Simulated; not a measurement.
# C2H8O2Zr: results and run times by method

C2H8O2Zr has 13 atoms, and is taken here as neutral and with spin multiplicity 1. A run at the CCSD(T)/def2-SVP level (127 basis functions) needed 41 s, on 2 threads of an Arm Neoverse V1.

Neighbour distances include: Zr–O 1.91 Å, Zr–C 2.22 Å, C–O 1.39 Å, Zr–H 1.88 Å. Single points, run with an electronic-structure code. Settings: core potential. Each one ran with 2 threads of an Arm Neoverse V1.
- MP2 (def2-TZVPP, 292 functions; 4 frozen orbitals): 8.7 s; energy −278.05458 hartree, correlation energy −1.19340 hartree
- CCSD(T) (def2-SVP, 127 functions; 4 frozen orbitals): 41 s; energy −277.56448 hartree, correlation energy −0.99062 hartree

No cost ratio is given, since the runs differ in settings.

The CCSD(T)/def2-SVP run was launched with `dft run input.yaml --threads 2 --pin off --max-ram 6090MiB --events-out events.jsonl --progress --plain --runs-dir runs`.

Times are wall-clock times, each measured once on a shared host, where other jobs can slow it. The program was a development build of December 2026, and later builds may differ in speed. Unless noted, its times include a search for a lower state from other starts. The results hold for the settings shown, and need not be converged.
